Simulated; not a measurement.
# How long does r²SCAN take for C4H10AlCl?

C4H10AlCl (SMILES CC1C[CH2][AlH2-][Cl+]1) has 16 atoms, and is taken here as neutral and with spin multiplicity 1. A run at the r²SCAN-D4/def2-SVP level (142 basis functions) took 1.9 s, on 2 threads of an Intel Xeon Platinum 8488C (Sapphire Rapids).

Neighbour distances include: Al–Cl 2.28 Å, C–Cl 1.80 Å, Al–C 2.03 Å, C–C 1.52 to 1.54 Å. Single points, run with an electronic-structure code. Each run used 2 threads of an Intel Xeon Platinum 8488C (Sapphire Rapids).

| Method | Basis | Energy (hartree) | Wall time | Notes |
| --- | --- | --- | --- | --- |
| r²SCAN-D4 | def2-SVP (142 functions) | −860.58035 | 1.9 s | no search from other starts |
| HF | STO-3G (48 functions) | −849.07326 | 0.28 s |  |

No cost ratio is given, since the runs differ in settings.

The r²SCAN-D4/def2-SVP run was launched with `dft run input.yaml --threads 2 --pin off --max-ram 4350MiB --events-out events.jsonl --progress --plain --runs-dir runs`.

Each time is the wall time of a single run on a host shared with other jobs, which makes it rough. The program was a development build of December 2026, and later builds may differ in speed. Unless noted, its times include a search for a lower state from other starts. The results hold for the settings shown, and need not be converged.
